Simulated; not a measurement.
# Ni2Cu at 3 levels of theory: results, times and hardware

The system is a crystal of composition Ni2Cu. A run at the r²SCAN level (6 atoms, 18×18×4 k mesh) finished in 2.8 min, on 4 threads of an AMD EPYC 9R45 (Zen 5).

Cell: 6 atoms, space group P-6m2, edges of 2.500, 2.500 and 12.433 Å, angles of 90°, 90° and 120°, 11.21 Å³ per atom. Single points with forces, stress and populations, run with an electronic-structure code. Settings: spin-polarised. Each one ran with 4 threads of an AMD EPYC 9R45 (Zen 5).

| Method | Basis | k mesh | Gap (eV) | Pressure (GPa) | Largest force (eV/Å) | Net moment (μB) | Wall time | Notes |
| --- | --- | --- | --- | --- | --- | --- | --- | --- |
| LDA | PAW, 420 eV | 18×18×4 | none | −16.1 | 0.064 | 1.61 | 52 s | also bands on a path, DOS, Bader charges and fields on a grid |
| PBE | PAW, 420 eV | 6×6×2 | none | 0.0 | 0.065 | 1.85 | 3.3 s |  |
| r²SCAN | PAW, 500 eV | 18×18×4 | none | −6.3 | 0.062 | 1.72 | 2.8 min | also bands on a path, DOS, Bader charges and fields on a grid |

No ratio to PBE is drawn for r²SCAN, since the runs differ in settings.

The r²SCAN run was launched with `dft run input.yaml --threads 4 --pin off --max-ram 8192MiB --backend cpu --events-out ev --progress --plain --runs-dir out`.

Each time is the wall time of a single run on a host shared with other jobs, which makes it rough. The program was a development build of December 2026, and later builds may differ in speed. With spin, its times can include a search for a lower state. The 6×6×2 mesh is coarse, and a denser one would cost more. Some runs may not have reached the lowest state. Results belong to these settings; their convergence is not shown here.
